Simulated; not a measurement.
# Ti16CuN16: results and run times by method

The system is a supercell of composition Ti16CuN16. A run at the r²SCAN level (33 atoms, 3×3×3 k mesh) took 5.5 s, on one NVIDIA H100 GPU and 2 threads of an AMD EPYC 7R13 (Zen 3). Every run below took under ten seconds.

Cell: 33 atoms, edges of 7.356 Å, angles of 109.5°, 9.28 Å³ per atom. Single points with forces, computed with an electronic-structure code. Settings: a 3×3×3 k mesh; no spin polarisation. Hardware for each run: one NVIDIA H100 GPU and 2 threads of an AMD EPYC 7R13 (Zen 3).

| Method | Basis | Gap (eV) | Largest force (eV/Å) | Wall time |
| --- | --- | --- | --- | --- |
| LDA | PAW, 420 eV | none | 0.141 | 3.8 s |
| PBEsol | PAW, 420 eV | none | 0.099 | 4.1 s |
| r²SCAN | PAW, 500 eV | none | 0.147 | 5.5 s |

No ratio to LDA is drawn for r²SCAN, since the runs differ in settings.

Each time is the wall time of a single run on a shared host, where other jobs can slow it. Other jobs may have used the GPU too. The program was a development build of December 2026, and later builds may differ in speed. Results belong to these settings; their convergence is not shown here.
